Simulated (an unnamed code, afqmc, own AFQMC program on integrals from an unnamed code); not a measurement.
CGe at 15 levels of theory: results, times and hardware

CGe has 2 atoms, and is taken here as neutral and with spin multiplicity 1. A run at the full CI/cc-pVDZ level (41 basis functions) needed 48 s in the unnamed code, on one NVIDIA H100 GPU and 2 threads of an AMD EPYC 7R13 (Zen 3).

Neighbour distances: Ge–C 2.12 Å. The geometry need not be a minimum. Single points, computed with the unnamed code.

Method          Basis                   Energy (hartree)  Correlation energy (hartree)  Wall time  Hardware                                            Notes
PBE             cc-pVDZ (41 functions)  −2114.48750       –                             7.5 s      1 thread, AMD EPYC 7R13 (Zen 3)                     unrestricted
r²SCAN          cc-pVDZ (41 functions)  −2114.81147       –                             28 s       1 thread, AMD EPYC 7R13 (Zen 3)                     unrestricted
HF              cc-pVDZ (41 functions)  −2113.01612       –                             3.0 s      1 thread, AMD EPYC 7R13 (Zen 3)                     unrestricted
B3LYP           cc-pVDZ (41 functions)  −2114.89667       –                             10 s       1 thread, AMD EPYC 7R13 (Zen 3)                     unrestricted
HSE06           cc-pVDZ (41 functions)  −2114.53057       –                             15 s       1 thread, AMD EPYC 7R13 (Zen 3)                     unrestricted
ωB97M-V         cc-pVDZ (41 functions)  −2114.71458       –                             20 s       1 thread, AMD EPYC 7R13 (Zen 3)                     unrestricted
B2PLYP          cc-pVDZ (41 functions)  −2114.38014       –                             9.0 s      1 thread, AMD EPYC 7R13 (Zen 3)                     15 frozen orbitals; unrestricted
MP2             6-31G (38 functions)    −2112.97156       −0.27732                      8.5 s      1 thread, AMD EPYC 7R43 (Zen 3)                     no frozen orbitals; unrestricted
RPA@PBE         cc-pVDZ (41 functions)  −2113.28279       −0.32050                      13 s       1 thread, AMD EPYC 7R13 (Zen 3)                     15 frozen orbitals; unrestricted
SC-NEVPT2(2,2)  cc-pVDZ (41 functions)  −2113.14013       –                             2.6 s      1 thread, AMD EPYC 7R13 (Zen 3)                     frozen core
CCSD(T)         cc-pVDZ (41 functions)  −2113.18263       −0.22622                      4.4 s      1 thread, AMD EPYC 7R13 (Zen 3)                     15 frozen orbitals
CCSD(T)         cc-pVTZ (73 functions)  −2113.29498       −0.25944                      14 s       1 thread, Arm Neoverse V1                           15 frozen orbitals; also forces
CCSDT(Q)        cc-pVDZ (41 functions)  −2113.18682       −0.23041                      9.0 s      1 thread, AMD EPYC 7R13 (Zen 3)                     15 frozen orbitals
full CI         cc-pVDZ (41 functions)  −2113.18888       –                             48 s       1 × NVIDIA H100 + 2 threads, AMD EPYC 7R13 (Zen 3)  15 frozen orbitals

At the same numerical settings on the same kind of machine, CCSDT(Q)/cc-pVDZ took about 3.5 times as long as SC-NEVPT2(2,2)/cc-pVDZ. No ratio to SC-NEVPT2(2,2)/cc-pVDZ is drawn for CCSD(T)/cc-pVDZ, CCSD(T)/cc-pVTZ or full CI/cc-pVDZ, because of different hardware or settings or possibly different loads on the hosts. ⟨S²⟩ of the unrestricted determinant reaches 1.82, against 0.00 for a pure spin state. CCSDT(Q)/cc-pVDZ lies 4.19 millihartree below CCSD(T)/cc-pVDZ.

Another geometry was used too. No bond of normal length joins Ge and C, which come within 4.28 Å. The geometry need not be a minimum. Single point, computed with afqmc (an in-house AFQMC program). Settings: cc-pVDZ (41 functions); unrestricted; 8 correlated electrons; integrals made beforehand. AFQMC/CISD (phaseless, with the CISD trial state; statistical error 0.20 millihartree) result: energy −2113.10941 hartree.

Another geometry was used too. Neighbour distances: Ge–C 1.52 Å. The geometry need not be a minimum. Single points, computed with the unnamed code.

Method  Basis                   Energy (hartree)  Correlation energy (hartree)  Wall time  Hardware                                            Notes
PBE     6-31G (38 functions)    −2114.11887       –                             4.7 s      1 thread, AMD EPYC 7R43 (Zen 3)                     unrestricted
CCSDTQ  cc-pVDZ (41 functions)  −2113.16033       −0.25524                      10 s       1 × NVIDIA H100 + 2 threads, AMD EPYC 7R13 (Zen 3)  15 frozen orbitals

No cost ratio is given, since the runs differ in hardware and settings. ⟨S²⟩ of the unrestricted determinant reaches 0.59, against 0.00 for a pure spin state. The T1 diagnostic reaches 0.075, so coupled cluster is less dependable here than usual.

The full CI/cc-pVDZ run was launched with:
    dft run in.yaml --threads 2 --pin off --events-out ev --progress --plain --max-ram 24576MiB --backend cuda --devices 0, --max-vram 18GiB

Each time is the wall time of a single run on a host shared with other jobs, which makes it rough. Other jobs may have used the GPU too. The times of the unnamed code are those of a development build of December 2026. Unless noted, its times include a search for a lower state from other starts. The results hold for the settings shown, and need not be converged.
